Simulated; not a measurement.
# C2H3LiMgO at 2 levels of theory: results, times and hardware

C2H3LiMgO has 8 atoms, and is taken here as neutral and with spin multiplicity 1. A run at the CCSD(T)/def2-TZVP level (157 basis functions) took 55 s, on 2 threads of an Arm Neoverse V1. Every run below took under a minute.

Neighbour distances include: Mg–O 1.96 Å, Mg–C 2.19 Å, Li–Mg 2.77 Å, C–C 1.23 Å. Single points, computed with an electronic-structure code. Each one ran with 2 threads of an Arm Neoverse V1.

| Method | Basis | Energy (hartree) | Correlation energy (hartree) | HOMO–LUMO gap (eV) | Dipole (D) | Wall time | Notes |
| --- | --- | --- | --- | --- | --- | --- | --- |
| PBE0 | def2-TZVPD (193 functions) | −360.63266 | – | 5.82 | 6.07 | 6.3 s | also forces |
| CCSD(T) | def2-TZVP (157 functions) | −360.36181 | −0.84930 | – | – | 55 s | 4 frozen orbitals |

No ratio is drawn from the two times, since the runs differ in settings.

The CCSD(T)/def2-TZVP run was launched with `dft run input.yaml --threads 2 --pin off --max-ram 4350MiB --events-out events.jsonl --progress --plain --runs-dir runs`.

Times are wall-clock times, each measured once on a host shared with other jobs, which makes it rough. The program was a development build of December 2026, and later builds may differ in speed. Unless noted, its times include a search for a lower state from other starts. The results hold for the settings shown, and need not be converged.
